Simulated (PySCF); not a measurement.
# Timings for C3H2CeN3OS3: BP86 and M06-L

C3H2CeN3OS3 has 13 atoms, and is taken here with a charge of +1 and with spin multiplicity 1. A run at the M06-L level (192 basis functions) took 60 s in PySCF, on 4 threads of an AMD EPYC (Zen 3), building on an earlier run. Every run below took under five minutes.

Neighbour distances include: Ce–O 2.45 Å, Ce–N 2.13 Å, Ce–C 3.35 Å, C–S 1.55 Å. Single points with forces, computed with PySCF 2.14.0. Settings: Ce lcecp-2-SVP with ECP46, N def2-SVP, C def2-SVP, S def2-SVP, O def2-SVP, H def2-SVP (192 functions); density fitting; started from an earlier run. Each one ran with 4 threads of an AMD EPYC (Zen 3).

| Method | Energy (hartree) | HOMO–LUMO gap (eV) | Wall time |
| --- | --- | --- | --- |
| BP86 | −1587.66543 | 2.78 | 40 s |
| M06-L | −1587.43408 | 3.12 | 60 s |

No cost ratio is given, because of a start from an earlier run.

The M06-L run was launched with `OMP_NUM_THREADS=4 python run.py`.

Times are wall-clock times, each measured once on a shared host, where other jobs can slow it. Results belong to these settings; their convergence is not shown here.
